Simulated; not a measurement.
How long does CCSD(T) take for CH5BSi2?

CH5BSi2 has 9 atoms, and is taken here as neutral and with spin multiplicity 1. A run at the CCSD(T)/def2-TZVPP level (216 basis functions) needed 68 s, on 2 threads of an Arm Neoverse V1. Every run below took under five minutes.

Neighbour distances include: Si–C 1.75 to 1.84 Å, B–Si 1.90 Å, B–C 1.47 Å, Si–H 1.49 Å. Single points, computed with an electronic-structure code. Settings: def2-TZVPP (216 functions). Each run used 2 threads of an Arm Neoverse V1.

Method     Energy (hartree)  Correlation energy (hartree)  HOMO–LUMO gap (eV)  Wall time  Notes
PBE-D4     −644.50508        –                             –                   2.9 s
r²SCAN-D4  −644.80291        –                             –                   5.5 s
B3LYP-D4   −644.95979        –                             –                   3.6 s
PBE0-D4    −644.57083        –                             5.06                4.3 s
ωB97M-V    −644.81671        –                             –                   13 s
CCSD(T)    −643.84096        −0.56456                      –                   68 s       12 frozen orbitals

At the same numerical settings on the same kind of machine, r²SCAN-D4 took about 1.9 times as long as PBE-D4, ωB97M-V about 4.5 times and CCSD(T) about 23 times.

The CCSD(T) run was launched with:
    dft run in.yaml --threads 2 --pin off --events-out ev --progress --plain --max-ram 4352MiB

Each time is the wall time of a single run on a shared host, where other jobs can slow it. The program was a development build of December 2026, and later builds may differ in speed. Unless noted, its times include a search for a lower state from other starts. The results hold for the settings shown, and need not be converged.
